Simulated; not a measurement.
# The cost of calculations on C2H8FNOSi

C2H8FNOSi (SMILES NC[SiH](O)CF) has 14 atoms, and is taken here as neutral and with spin multiplicity 1. A geometry optimisation at the B3LYP-D4/def2-SVP level (128 basis functions) needed 70 s, on 2 threads of an Intel Xeon Platinum 8488C (Sapphire Rapids). Every run below took under five minutes.

Neighbour distances at the start include: Si–O 1.74 Å, Si–C 1.83 to 1.91 Å, C–F 1.38 Å, C–N 1.52 Å. Geometry optimisations, run with an electronic-structure code.
- revPBE-D4 (cc-pVDZ, 128 functions; unrestricted): 91 s on 4 threads of an Arm Neoverse N1; energy −600.23467 hartree, dipole 2.89 D
- B3LYP-D4 (def2-SVP, 128 functions): 70 s on 2 threads of an Intel Xeon Platinum 8488C (Sapphire Rapids); energy −600.06981 hartree, dipole 3.19 D

No ratio is drawn from the two times, since the runs differ in hardware and settings.

The B3LYP-D4/def2-SVP run was launched with `dft run input.yaml --threads 2 --pin off --max-ram 3072MiB --backend cpu --events-out ev --progress --plain --runs-dir out`.

Each time is the wall time of a single run on a host shared with other jobs, which makes it rough. The program was a development build of December 2026, and later builds may differ in speed. Unless noted, its times include a search for a lower state from other starts. The results hold for the settings shown, and need not be converged.
